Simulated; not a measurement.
# The cost of calculations on C2H8OSi2

C2H8OSi2 (SMILES C=CO[SiH2][SiH3]) has 13 atoms, and is taken here as neutral and with spin multiplicity 1. A run at the CCSD(T)/def2-TZVPP level (289 basis functions) finished in 4.0 min, on 4 threads of an Arm Neoverse V1.

Neighbour distances include: Si–Si 2.35 Å, Si–O 1.66 Å, C–O 1.35 Å, C–C 1.32 Å. Single points, computed with an electronic-structure code. Each run used 4 threads of an Arm Neoverse V1.

| Method | Basis | Energy (hartree) | Correlation energy (hartree) | HOMO–LUMO gap (eV) | Dipole (D) | Wall time | Notes |
| --- | --- | --- | --- | --- | --- | --- | --- |
| LDA | def2-TZVPP (289 functions) | −731.67601 | – | 4.40 | – | 1.7 s |  |
| BLYP-D4 | def2-TZVPP (289 functions) | −735.26987 | – | 4.49 | – | 2.7 s |  |
| B97M-V | def2-TZVPP (289 functions) | −735.14319 | – | 4.80 | – | 13 s |  |
| r²SCAN-D4 | def2-TZVPP (289 functions) | −735.17181 | – | 4.94 | 0.85 | 6.0 s | also forces |
| CAM-B3LYP-D4 | def2-TZVPP (289 functions) | −735.26242 | – | 8.88 | – | 4.7 s |  |
| HSE06-D4 | def2-TZVPP (289 functions) | −734.86972 | – | 5.70 | – | 4.5 s |  |
| PBE0-D4 | def2-TZVPP (289 functions) | −734.89208 | – | 6.47 | – | 3.9 s |  |
| B2PLYP | def2-TZVPP (289 functions) | −734.94379 | – | – | – | 7.0 s | 13 frozen orbitals |
| MP2 | def2-QZVPP (551 functions) | −734.10111 | −0.86514 | – | – | 32 s | 13 frozen orbitals |
| RPA@PBE | def2-TZVPP (289 functions) | −734.54272 | −1.40095 | – | – | 7.0 s | 13 frozen orbitals |
| CCSD(T) | def2-TZVPP (289 functions) | −734.11135 | −0.90089 | – | – | 4.0 min | 13 frozen orbitals |

On like hardware and at like settings, B2PLYP/def2-TZVPP took about 4.1 times as long as LDA/def2-TZVPP, RPA@PBE/def2-TZVPP about 4.1 times and CCSD(T)/def2-TZVPP about 140 times. No ratio to LDA/def2-TZVPP is drawn for r²SCAN-D4/def2-TZVPP or MP2/def2-QZVPP, since the runs differ in settings.

The CCSD(T)/def2-TZVPP run was launched with `dft run in.yaml --threads 4 --pin off --events-out ev --progress --plain --max-ram 10444MiB`.

Times are wall-clock times, each measured once on a host shared with other jobs, which makes it rough. The times of the program are those of a development build of December 2026. Unless noted, its times include a search for a lower state from other starts. The results hold for the settings shown, and need not be converged.
